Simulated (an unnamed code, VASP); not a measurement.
# What r²SCAN cost for Mg2SbAs3

The system is a crystal of composition Mg2SbAs3. A relaxation of cell and atoms at the r²SCAN+rVV10 level (6 atoms, 6×6×4 k mesh) finished in 45 s in the unnamed code, on 2 threads of an AMD EPYC 7R13 (Zen 3).

Starting cell: 6 atoms, space group P-6m2, edges of 4.979, 4.979 and 5.809 Å, angles of 90°, 90° and 120°, 20.79 Å³ per atom. Relaxation of cell and atoms, computed with the unnamed code. Settings: plane waves to 500 eV with PAW; a 6×6×4 k mesh; no spin polarisation. r²SCAN+rVV10 took 45 s on 2 threads of an AMD EPYC 7R13 (Zen 3). Result: relaxed volume 20.97 Å³/atom, no gap.

The cell is the same as at the start above. Single point with forces and stress, run with VASP 6.6.1. Settings: plane waves to 600 eV with PAW (As, Mg, Sb); a 6×6×4 k mesh; no spin polarisation; PBEsol. Result: no gap, pressure 0.1 GPa.

The r²SCAN+rVV10 run was launched with `dft run input.yaml --threads 2 --pin off --max-ram 29491MiB --backend cpu --events-out ev --progress --plain --runs-dir out`.

Each time is the wall time of a single run on a shared host, where other jobs can slow it. The unnamed code was a development build of December 2026, and later builds may differ in speed. Results belong to these settings; their convergence is not shown here.
